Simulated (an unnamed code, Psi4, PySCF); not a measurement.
# GeNH3O: results and run times by method

GeNH3O (SMILES [NH2][Ge][OH]) has 6 atoms, and is taken here as neutral and with spin multiplicity 1. A run at the CCSD(T)/def2-TZVPP level (152 basis functions) finished in 16 s in the unnamed code, on 4 threads of an Arm Neoverse V1.

Neighbour distances: Ge–O 1.79 Å, Ge–N 1.83 Å, O–H 0.96 Å, N–H 1.01 Å. Single points, computed with the unnamed code. Each one ran with 4 threads of an Arm Neoverse V1.

| Method | Basis | Energy (hartree) | Correlation energy (hartree) | HOMO–LUMO gap (eV) | Dipole (D) | Wall time | Notes |
| --- | --- | --- | --- | --- | --- | --- | --- |
| BLYP-D4 | def2-TZVPP (152 functions) | −2208.93329 | – | 4.41 | – | 0.80 s |  |
| revPBE-D4 | def2-TZVPP (152 functions) | −2208.69980 | – | 4.43 | – | 0.75 s |  |
| B97M-V | def2-TZVPP (152 functions) | −2208.46219 | – | 4.80 | – | 3.0 s |  |
| r²SCAN-D4 | def2-TZVPP (152 functions) | −2208.81141 | – | 4.76 | 2.68 | 1.8 s | also forces |
| HSE06-D4 | def2-TZVPP (152 functions) | −2208.47752 | – | 5.51 | – | 1.2 s |  |
| LC-ωPBE | def2-TZVPP (152 functions) | −2208.53035 | – | 11.05 | – | 1.0 s |  |
| PBE0-D4 | def2-TZVPP (152 functions) | −2208.48323 | – | 6.28 | – | 1.1 s |  |
| B2PLYP | def2-TZVPP (152 functions) | −2208.43259 | – | – | – | 1.8 s | 11 frozen orbitals |
| MP2 | def2-QZVPP (293 functions) | −2207.57033 | −0.99365 | – | – | 5.5 s | 11 frozen orbitals |
| RPA@PBE | def2-TZVPP (152 functions) | −2207.54224 | −1.06566 | – | – | 2.3 s | 11 frozen orbitals |
| CCSD(T) | def2-TZVPP (152 functions) | −2207.25610 | −0.72824 | – | – | 16 s | 11 frozen orbitals |

At the same numerical settings on the same kind of machine, B2PLYP/def2-TZVPP took about 0.61 times as long as B97M-V/def2-TZVPP, RPA@PBE/def2-TZVPP about 0.78 times and CCSD(T)/def2-TZVPP about 5.2 times. A ratio under one can come from fewer iterations or a quieter host. No ratio to B97M-V/def2-TZVPP is drawn for MP2/def2-QZVPP, since the runs differ in settings.

Neighbour distances: Ge–O 1.79 Å, Ge–N 1.83 Å, O–H 0.96 Å, N–H 1.01 Å. Single points, run with PySCF 2.14.0. Settings: def2-TZVPP (152 functions). Each run used 1 thread of an Arm Neoverse V1.

| Method | Energy (hartree) | Correlation energy (hartree) | HOMO–LUMO gap (eV) | Dipole (D) | Notes |
| --- | --- | --- | --- | --- | --- |
| PBE-D4 | −2208.43459 | – | 4.41 | 2.59 |  |
| r²SCAN-D4 | −2208.81140 | – | 4.76 | 2.68 |  |
| M06-2X | −2208.84204 | – | 8.15 | 2.57 |  |
| B2PLYP | −2208.43260 | – | – | – | 11 frozen orbitals |
| MP2 | −2207.22111 | −0.69324 | – | – | 11 frozen orbitals |

No ratio to PBE-D4 is drawn for the higher levels, since the runs differ in settings.

Neighbour distances: Ge–O 1.79 Å, Ge–N 1.83 Å, O–H 0.96 Å, N–H 1.01 Å. Single points, run with Psi4 1.11. Settings: density fitting. Hardware for each run: 2 threads of an AMD EPYC 7R43 (Zen 3).

| Method | Basis | Energy (hartree) | Correlation energy (hartree) | HOMO–LUMO gap (eV) | Dipole (D) | Notes |
| --- | --- | --- | --- | --- | --- | --- |
| PBE-D4 | def2-TZVPP (152 functions) | −2208.43467 | – | 4.41 | 2.59 |  |
| r²SCAN-D4 | def2-TZVPP (152 functions) | −2208.81130 | – | 4.76 | 2.68 |  |
| ωB97M-V | def2-TZVPP (152 functions) | −2208.73230 | – | 10.48 | 2.54 |  |
| MP2 | def2-QZVPP (293 functions) | −2207.57005 | −0.99347 | – | – | 11 frozen orbitals; density fitting for correlation |

No ratio to PBE-D4/def2-TZVPP is drawn for r²SCAN-D4/def2-TZVPP, ωB97M-V/def2-TZVPP or MP2/def2-QZVPP, since the runs differ in settings.

The CCSD(T)/def2-TZVPP run was launched with `dft run in.yaml --threads 4 --pin off --events-out ev --progress --plain --max-ram 10444MiB`.

Times are wall-clock times, each measured once on a shared host, where other jobs can slow it. The unnamed code was a development build of December 2026, and later builds may differ in speed. Unless noted, its times include a search for a lower state from other starts. Results belong to these settings; their convergence is not shown here.
